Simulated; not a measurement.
# How long does CCSD(T) take for AlSiNH3OCl?

AlSiNH3OCl (SMILES O[SiH]1[NH][Al]1[Cl]) has 8 atoms, and is taken here as neutral and with spin multiplicity 1. A run at the CCSD(T)/def2-TZVPP level (230 basis functions) needed 1.7 min, on 2 threads of an AMD EPYC 9R14 (Zen 4). Every run below took under five minutes.

Neighbour distances include: Al–Cl 2.09 Å, Al–Si 2.30 Å, Si–O 1.64 Å, Si–N 1.75 Å. Single points, run with an electronic-structure code. Hardware for each run: 2 threads of an AMD EPYC 9R14 (Zen 4).

| Method | Basis | Energy (hartree) | Correlation energy (hartree) | HOMO–LUMO gap (eV) | Dipole (D) | Wall time | Notes |
| --- | --- | --- | --- | --- | --- | --- | --- |
| BLYP-D4 | def2-TZVPP (230 functions) | −1124.12058 | – | 3.60 | – | 2.2 s |  |
| revPBE-D4 | def2-TZVPP (230 functions) | −1123.90951 | – | 3.67 | – | 2.3 s |  |
| B97M-V | def2-TZVPP (230 functions) | −1123.85166 | – | 4.04 | – | 8.5 s |  |
| r²SCAN-D4 | def2-TZVPP (230 functions) | −1123.99012 | – | 4.09 | 1.22 | 5.5 s | also forces |
| BHLYP-D4 | def2-TZVPP (230 functions) | −1124.07633 | – | 7.21 | – | 3.8 s |  |
| HSE06-D4 | def2-TZVPP (230 functions) | −1123.58364 | – | 4.66 | – | 4.1 s |  |
| PBE0-D4 | def2-TZVPP (230 functions) | −1123.60994 | – | 5.42 | – | 3.7 s |  |
| PBE-QIDH | def2-TZVPP (230 functions) | −1123.33027 | – | – | – | 6.5 s | 17 frozen orbitals |
| MP2 | def2-QZVPP (414 functions) | −1122.56459 | −0.89067 | – | – | 19 s | 17 frozen orbitals |
| RPA@PBE | def2-TZVPP (230 functions) | −1122.89952 | −1.32607 | – | – | 5.5 s | 17 frozen orbitals |
| CCSD(T) | def2-TZVPP (230 functions) | −1122.53121 | −0.89244 | – | – | 1.7 min | 17 frozen orbitals |

With matching settings and hardware, PBE-QIDH/def2-TZVPP took about 2.9 times as long as BLYP-D4/def2-TZVPP, RPA@PBE/def2-TZVPP about 2.4 times and CCSD(T)/def2-TZVPP about 46 times. No ratio to BLYP-D4/def2-TZVPP is drawn for r²SCAN-D4/def2-TZVPP or MP2/def2-QZVPP, since the runs differ in settings.

The CCSD(T)/def2-TZVPP run was launched with `dft run in.yaml --threads 2 --pin off --events-out ev --progress --plain --max-ram 4352MiB`.

Times are wall-clock times, each measured once on a host shared with other jobs, which makes it rough. The times of the program are those of a development build of December 2026. Unless noted, its times include a search for a lower state from other starts. The results hold for the settings shown, and need not be converged.
